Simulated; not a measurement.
# The cost of calculations on CuF2

The system is a crystal of composition CuF2. A run at the HSE06 level (3 atoms, 8×8×8 k mesh) took 3.8 min, on one NVIDIA H100 GPU and 2 threads of an AMD EPYC 7R13 (Zen 3).

Cell: 3 atoms, space group I4/mmm, edges of 6.525 Å, angles of 146.8°, 146.8° and 47.7°, 27.71 Å³ per atom. Single points with forces and stress, run with an electronic-structure code. Settings: no spin polarisation.

| Method | Basis | k mesh | Gap (eV) | Pressure (GPa) | Wall time | Hardware | Notes |
| --- | --- | --- | --- | --- | --- | --- | --- |
| PBE | PAW, 420 eV | 10×10×10 | none | 0.7 | 7.4 s | 2 threads, Intel Xeon at 2.7 GHz | also fields on a grid |
| r²SCAN | PAW, 500 eV | 10×10×10 | none | −1.2 | 15 s | 2 threads, Arm Neoverse V1 |  |
| HSE06 | PAW, 420 eV | 8×8×8 | none | −0.6 | 3.8 min | 1 × NVIDIA H100 + 2 threads, AMD EPYC 7R13 (Zen 3) | also bands on a path and fields on a grid |
| PBE0 | PAW, 420 eV | 8×8×8 | none | −0.7 | 1.8 min | 1 × NVIDIA H100 + 2 threads, AMD EPYC 7R13 (Zen 3) |  |

No ratio to PBE is drawn for r²SCAN, HSE06 or PBE0, since the runs differ in hardware and settings.

The starting cell is the same as above. Relaxations of cell and atoms, computed with an electronic-structure code. Settings: plane waves to 420 eV with PAW.

| Method | k mesh | Relaxed volume (Å³/atom) | Gap (eV) | Net moment (μB) | Wall time | Hardware | Notes |
| --- | --- | --- | --- | --- | --- | --- | --- |
| PBE | 18×18×18 | 27.83 | none | 0.05 | 22 min | 1 thread, Arm Neoverse V1 | spin-polarised; also populations and fields on a grid |
| HSE06 | 6×6×6 | 27.46 | none | – | 99 s | 1 × NVIDIA H100 + 2 threads, AMD EPYC 7R13 (Zen 3) | no spin polarisation |

No cost ratio is given, since the runs differ in hardware and settings.

The r²SCAN run was launched with `dft run input.yaml --threads 2 --pin off --max-ram 5632MiB --backend cpu --events-out ev --progress --plain --runs-dir out`.

Each time is the wall time of a single run on a shared host, where other jobs can slow it. Other jobs may have used the GPU too. The program was a development build of December 2026, and later builds may differ in speed. With spin, its times can include a search for a lower state. The results hold for the settings shown, and need not be converged.
